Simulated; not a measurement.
AlCl6: results and run times by method

AlCl6 has 7 atoms, and is taken here with a charge of −3 and with spin multiplicity 1. A run at the CCSD(T)/def2-SVPD level (186 basis functions) needed 88 s, on 4 threads of an Intel Xeon at 2.5 GHz, building on an earlier run. Every run below took under five minutes.

Neighbour distances: Al–Cl 2.44 Å. Single points, computed with an electronic-structure code. Settings: no search from other starts. Hardware for each run: 4 threads of an Intel Xeon at 2.5 GHz.

Method      Basis                       Energy (hartree)  Correlation energy (hartree)  HOMO–LUMO gap (eV)  Wall time  Notes
LDA         def2-TZVPD (319 functions)  −2993.98302       –                             2.73                5.5 s      started from an earlier run
PBE-D4      def2-TZVPD (319 functions)  −3002.69026       –                             2.58                9.5 s      started from an earlier run; also forces
r²SCAN-D4   def2-TZVPD (319 functions)  −3003.74447       –                             3.28                15 s       started from an earlier run
HF          6-31G (91 functions)        −2998.88174       –                             13.71               1.5 s
B3LYP-D4    6-31G (91 functions)        −3003.75958       –                             6.46                2.8 s
PBE0-D4     def2-TZVPD (319 functions)  −3002.93016       –                             4.22                19 s       started from an earlier run
r²SCAN0-D4  def2-TZVPD (319 functions)  −3003.72083       –                             4.68                27 s       started from an earlier run
B2PLYP      def2-TZVPD (319 functions)  −3003.04693       –                             –                   28 s       35 frozen orbitals; started from an earlier run
MP2         def2-TZVPD (319 functions)  −3000.42347       −1.26659                      –                   21 s       35 frozen orbitals; started from an earlier run
RPA@PBE     def2-TZVPD (319 functions)  −3001.12459       −2.05574                      –                   22 s       35 frozen orbitals; started from an earlier run
CCSD(T)     def2-SVPD (186 functions)   −2999.28460       −1.09149                      –                   88 s       35 frozen orbitals; started from an earlier run

With matching settings and hardware, B3LYP-D4/6-31G took about 1.9 times as long as HF/6-31G. No ratio to HF/6-31G is drawn for the other higher levels, since the runs differ in settings. The highest filled level lies above zero in at least one run, where the extra charge is then held only by the finite basis.

The CCSD(T)/def2-SVPD run was launched with:
    dft run in.yaml --threads 4 --pin off --events-out ev --progress --plain --max-ram 4787MiB

Times are wall-clock times, each measured once on a shared host, where other jobs can slow it. The program was a development build of December 2026, and later builds may differ in speed. The results hold for the settings shown, and need not be converged.
